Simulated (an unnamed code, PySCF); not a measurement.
# How long does CCSD(T) take for C2H7FSi2?

C2H7FSi2 (SMILES F[SiH2]C=C[SiH3]) has 12 atoms, and is taken here as neutral and with spin multiplicity 1. A run at the CCSD(T)/def2-TZVPP level (275 basis functions) finished in 59 s in the unnamed code, on 4 threads of an AMD EPYC 9R45 (Zen 5).

Neighbour distances include: Si–F 1.60 Å, Si–C 1.85 to 1.86 Å, C–C 1.34 Å, Si–H 1.48 to 1.49 Å. Single points, run with the unnamed code. Each run used 4 threads of an AMD EPYC 9R45 (Zen 5).

| Method | Basis | Energy (hartree) | Correlation energy (hartree) | HOMO–LUMO gap (eV) | Dipole (D) | Wall time | Notes |
| --- | --- | --- | --- | --- | --- | --- | --- |
| LDA | def2-TZVPP (275 functions) | −755.64696 | – | 4.90 | – | 0.65 s |  |
| BLYP-D4 | def2-TZVPP (275 functions) | −759.34177 | – | 4.99 | – | 0.95 s |  |
| B97M-V | def2-TZVPP (275 functions) | −759.19845 | – | 5.40 | – | 3.2 s |  |
| r²SCAN-D4 | def2-TZVPP (275 functions) | −759.23642 | – | 5.37 | 1.11 | 1.9 s | also forces |
| HSE06-D4 | def2-TZVPP (275 functions) | −758.92051 | – | 6.28 | – | 1.6 s |  |
| LC-ωPBE | def2-TZVPP (275 functions) | −759.08663 | – | 12.03 | – | 1.2 s |  |
| PBE0-D4 | def2-TZVPP (275 functions) | −758.94344 | – | 7.06 | – | 1.4 s |  |
| PBE-QIDH | def2-TZVPP (275 functions) | −758.74482 | – | – | – | 2.5 s | 13 frozen orbitals |
| MP2 | def2-QZVPP (521 functions) | −758.16754 | −0.88128 | – | – | 10 s | 13 frozen orbitals |
| RPA@PBE | def2-TZVPP (275 functions) | −758.58831 | −1.39582 | – | – | 2.4 s | 13 frozen orbitals |
| CCSD(T) | def2-TZVPP (275 functions) | −758.16277 | −0.90319 | – | – | 59 s | 13 frozen orbitals |

On like hardware and at like settings, PBE-QIDH/def2-TZVPP took about 0.77 times as long as B97M-V/def2-TZVPP, RPA@PBE/def2-TZVPP about 0.74 times and CCSD(T)/def2-TZVPP about 18 times. A ratio under one can come from fewer iterations or a quieter host. No ratio to B97M-V/def2-TZVPP is drawn for MP2/def2-QZVPP, since the runs differ in settings.

Another geometry was used too. Neighbour distances include: Si–F 1.63 Å, Si–C 1.86 to 1.88 Å, C–C 1.35 Å, Si–H 1.49 to 1.50 Å. NMR calculations, computed with PySCF 2.14.0 (with in-house routines). Settings: pcSseg-2 (292 functions); density fitting. Each one ran with 1 thread of an Arm Neoverse V2.

| Method | Mean C shielding (ppm) | Mean H shielding (ppm) | HOMO–LUMO gap (eV) |
| --- | --- | --- | --- |
| PBE | 19.8 | 25.64 | 4.94 |
| PBE0 | 23.0 | 25.82 | 7.01 |

The CCSD(T)/def2-TZVPP run was launched with `dft run in.yaml --threads 4 --pin off --events-out ev --progress --plain --max-ram 10444MiB`.

Times are wall-clock times, each measured once on a host shared with other jobs, which makes it rough. The times of the unnamed code are those of a development build of December 2026. Unless noted, its times include a search for a lower state from other starts. The results hold for the settings shown, and need not be converged.
